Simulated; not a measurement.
# How long does r²SCAN take for MnFeSi4?

The system is a crystal of composition MnFeSi4. A run at the r²SCAN level (6 atoms, 14×14×4 k mesh) needed 2.7 min, on 1 thread of an Intel Xeon 6975P-C (Granite Rapids). Every run below took under five minutes.

Cell: 6 atoms, space group P4/mmm, edges of 2.730, 2.730 and 10.275 Å, angles of 90°, 12.76 Å³ per atom. Single points with forces, stress, bands on a path, DOS, Bader charges and populations, run with an electronic-structure code. Settings: a 14×14×4 k mesh; spin-polarised. Hardware for each run: 1 thread of an Intel Xeon 6975P-C (Granite Rapids).

| Method | Basis | Gap (eV) | Pressure (GPa) | Largest force (eV/Å) | Net moment (μB) | Wall time | Notes |
| --- | --- | --- | --- | --- | --- | --- | --- |
| PBE | PAW, 420 eV | none | 0.0 | 0.000 | 0.48 | 70 s | started from an earlier run; also fields on a grid |
| PBEsol | PAW, 420 eV | none | −5.0 | 0.208 | 0.40 | 84 s |  |
| r²SCAN | PAW, 500 eV | none | −3.8 | 0.371 | 0.89 | 2.7 min | also fields on a grid |

No ratio to PBE is drawn for r²SCAN, since the runs differ in settings.

The r²SCAN run was launched with `dft run input.yaml --threads 1 --pin off --max-ram 2560MiB --backend cpu --events-out ev --progress --plain --runs-dir out`.

Times are wall-clock times, each measured once on a shared host, where other jobs can slow it. The program was a development build of December 2026, and later builds may differ in speed. With spin, its times can include a search for a lower state. Some runs may not have reached the lowest state. The results hold for the settings shown, and need not be converged.
